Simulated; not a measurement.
# Be2Br2: results and run times by method

Be2Br2 has 4 atoms, and is taken here as neutral and with spin multiplicity 3, which need not be its ground state. A run at the PBE0-D4/def2-TZVP level (134 basis functions) finished in 9.0 s, on 4 threads of an Intel Xeon at 2.5 GHz. Every run below took under ten seconds.

Neighbour distances: Be–Br 1.91 to 2.18 Å. Single points, computed with an electronic-structure code. Settings: def2-TZVP (134 functions); unrestricted; no search from other starts. Each one ran with 4 threads of an Intel Xeon at 2.5 GHz.

| Method | Energy (hartree) | Wall time | Notes |
| --- | --- | --- | --- |
| PBE-D4 | −5176.96515 | 4.5 s | started from an earlier run |
| r²SCAN-D4 | −5177.75590 | 9.0 s | started from an earlier run |
| PBE0-D4 | −5177.15393 | 9.0 s |  |

No ratio to PBE-D4 is drawn for r²SCAN-D4 or PBE0-D4, because of different settings or a start from an earlier run.

The PBE0-D4 run was launched with `dft run in.yaml --threads 4 --pin off --events-out ev --progress --plain --max-ram 3916MiB`.

Times are wall-clock times, each measured once on a host shared with other jobs, which makes it rough. The program was a development build of December 2026, and later builds may differ in speed. Results belong to these settings; their convergence is not shown here.
